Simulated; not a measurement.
# Timings for Sr8Hf8O23: PBEsol and HSE06

The system is a supercell of composition Sr8Hf8O23 with a charge of +2 per cell. A run at the HSE06 level (39 atoms, 1×1×1 shifted k mesh) needed 8.4 s, on one NVIDIA GB200 GPU and 8 threads of an Arm Neoverse V2. Every run below took under ten seconds.

Cell: 39 atoms, edges of 8.211 Å, angles of 90°, 14.20 Å³ per atom. Single point with forces, populations and analysis of states, computed with an electronic-structure code. Settings: plane waves to 420 eV with PAW; a 1×1×1 shifted k mesh; no spin polarisation; symmetry off. HSE06 took 8.4 s on one NVIDIA GB200 GPU and 8 threads of an Arm Neoverse V2. Result: gap 4.61 eV, largest force 0.097 eV/Å.

Starting cell: 39 atoms, edges of 8.211 Å, angles of 90°, 14.20 Å³ per atom. Its atoms' positions may differ from those above. Relaxation of the atoms, run with an electronic-structure code. Further output: populations. Settings: plane waves to 420 eV with PAW; a 1×1×1 shifted k mesh; no spin polarisation; symmetry off. PBEsol took 4.8 s on one NVIDIA GB200 GPU and 8 threads of an Arm Neoverse V2. Result: gap 3.18 eV.

The HSE06 run was launched with `dft run in.yaml --threads 8 --pin off --max-ram 118750MiB --runs-dir r --events-out ev --progress --plain --backend cuda --devices 0, --max-vram 170GiB`.

Each time is the wall time of a single run on a shared host, where other jobs can slow it. Other jobs may have used the GPU too. The program was a development build of December 2026, and later builds may differ in speed. Gaps lie between the cell's highest filled and lowest empty level on the k mesh. The 1×1×1 mesh is coarse, and a denser one would cost more. The results hold for the settings shown, and need not be converged.
